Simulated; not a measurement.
# What LDA and CCSD(T) cost for CH6O2Si

CH6O2Si (SMILES OC(O)[SiH3]) has 10 atoms, and is taken here as neutral and with spin multiplicity 1. A run at the CCSD(T)/def2-TZVPP level (219 basis functions) finished in 2.1 min, on 2 threads of an Arm Neoverse V1.

Neighbour distances include: Si–C 1.91 Å, C–O 1.40 to 1.41 Å, Si–H 1.48 to 1.49 Å, O–H 0.96 Å. Single points, computed with an electronic-structure code. Hardware for each run: 2 threads of an Arm Neoverse V1.

| Method | Basis | Energy (hartree) | Correlation energy (hartree) | HOMO–LUMO gap (eV) | Dipole (D) | Wall time | Notes |
| --- | --- | --- | --- | --- | --- | --- | --- |
| LDA | def2-TZVPP (219 functions) | −479.09898 | – | 5.90 | – | 1.5 s |  |
| BLYP-D4 | def2-TZVPP (219 functions) | −481.68950 | – | 5.96 | – | 2.7 s |  |
| B97M-V | def2-TZVPP (219 functions) | −481.60362 | – | 6.61 | – | 13 s |  |
| r²SCAN-D4 | def2-TZVPP (219 functions) | −481.60269 | – | 6.80 | 0.56 | 6.5 s | also forces |
| HSE06-D4 | def2-TZVPP (219 functions) | −481.38435 | – | 7.56 | – | 3.9 s |  |
| PBE0-D4 | def2-TZVPP (219 functions) | −481.40064 | – | 8.33 | – | 3.7 s |  |
| r²SCANh-D4 | def2-TZVPP (219 functions) | −481.59003 | – | 7.63 | – | 6.5 s |  |
| B2PLYP | def2-TZVPP (219 functions) | −481.47083 | – | – | – | 6.5 s | 8 frozen orbitals |
| MP2 | def2-QZVPP (421 functions) | −480.95345 | −0.84247 | – | – | 27 s | 8 frozen orbitals |
| RPA@PBE | def2-TZVPP (219 functions) | −481.31848 | −1.27914 | – | – | 7.0 s | 8 frozen orbitals |
| CCSD(T) | def2-TZVPP (219 functions) | −480.93938 | −0.84653 | – | – | 2.1 min | 8 frozen orbitals |

At the same numerical settings on the same kind of machine, B2PLYP/def2-TZVPP took about 4.3 times as long as LDA/def2-TZVPP, RPA@PBE/def2-TZVPP about 4.7 times and CCSD(T)/def2-TZVPP about 84 times. No ratio to LDA/def2-TZVPP is drawn for r²SCAN-D4/def2-TZVPP or MP2/def2-QZVPP, since the runs differ in settings.

The CCSD(T)/def2-TZVPP run was launched with `dft run in.yaml --threads 2 --pin off --events-out ev --progress --plain --max-ram 4352MiB`.

Times are wall-clock times, each measured once on a shared host, where other jobs can slow it. The program was a development build of December 2026, and later builds may differ in speed. Unless noted, its times include a search for a lower state from other starts. The results hold for the settings shown, and need not be converged.
